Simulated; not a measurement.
C2H7BGe: results and run times by method

C2H7BGe (SMILES [BH2][Ge][CH2]C) has 11 atoms, and is taken here as neutral and with spin multiplicity 1. A run at the r²SCAN-D4/def2-SVP level (109 basis functions) needed 4.8 s, on 2 threads of an AMD EPYC (Zen 3).

Neighbour distances include: Ge–C 2.06 Å, B–Ge 2.07 Å, C–C 1.52 Å, C–H 1.09 Å. Single points, computed with an electronic-structure code. Each run used 2 threads of an AMD EPYC (Zen 3).

Method     Basis                     Energy (hartree)  Wall time  Notes
r²SCAN-D4  def2-SVP (109 functions)  −2181.77972       4.8 s      no search from other starts
HF         STO-3G (40 functions)     −2154.93947       0.93 s

No ratio is drawn from the two times, since the runs differ in settings.

The r²SCAN-D4/def2-SVP run was launched with:
    dft run input.yaml --threads 2 --pin off --max-ram 4350MiB --events-out events.jsonl --progress --plain --runs-dir runs

Times are wall-clock times, each measured once on a host shared with other jobs, which makes it rough. The program was a development build of December 2026, and later builds may differ in speed. Unless noted, its times include a search for a lower state from other starts. Results belong to these settings; their convergence is not shown here.
